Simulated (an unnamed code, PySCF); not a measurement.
# What r²SCAN cost for C3H8SeSi

C3H8SeSi (SMILES C=CC[Se][SiH3]) has 13 atoms, and is taken here as neutral and with spin multiplicity 1. A TDDFT calculation at the CAM-B3LYP/def2-SVPD level (189 basis functions) finished in PySCF.

Neighbour distances include: Si–Se 2.27 Å, C–Se 2.00 Å, C–C 1.32 to 1.48 Å, Si–H 1.46 Å. Single points, computed with the unnamed code. Each run used 4 threads of an Arm Neoverse V1.
- r²SCAN-D4 (def2-SVP, 132 functions; no search from other starts): 2.1 s; energy −2809.58427 hartree
- HF (STO-3G, 50 functions): 0.20 s; energy −2776.01876 hartree

No ratio is drawn from the two times, since the runs differ in settings.

Another geometry was used too. Neighbour distances include: Si–Se 2.27 Å, C–Se 1.99 Å, C–C 1.33 to 1.49 Å, Si–H 1.49 to 1.50 Å. TDDFT calculation with polarisability, computed with PySCF 2.14.0 (with in-house routines). Settings: def2-SVPD (189 functions); density fitting; continuum solvent, chloroform; CAM-B3LYP (6 singlets). Result: lowest singlet excitation 4.84 eV, HOMO–LUMO gap 8.36 eV.

The r²SCAN-D4/def2-SVP run was launched with `dft run input.yaml --threads 4 --pin off --max-ram 7830MiB --events-out events.jsonl --progress --plain --runs-dir runs`.

Times are wall-clock times, each measured once on a host shared with other jobs, which makes it rough. The unnamed code was a development build of December 2026, and later builds may differ in speed. Unless noted, its times include a search for a lower state from other starts. Results belong to these settings; their convergence is not shown here.
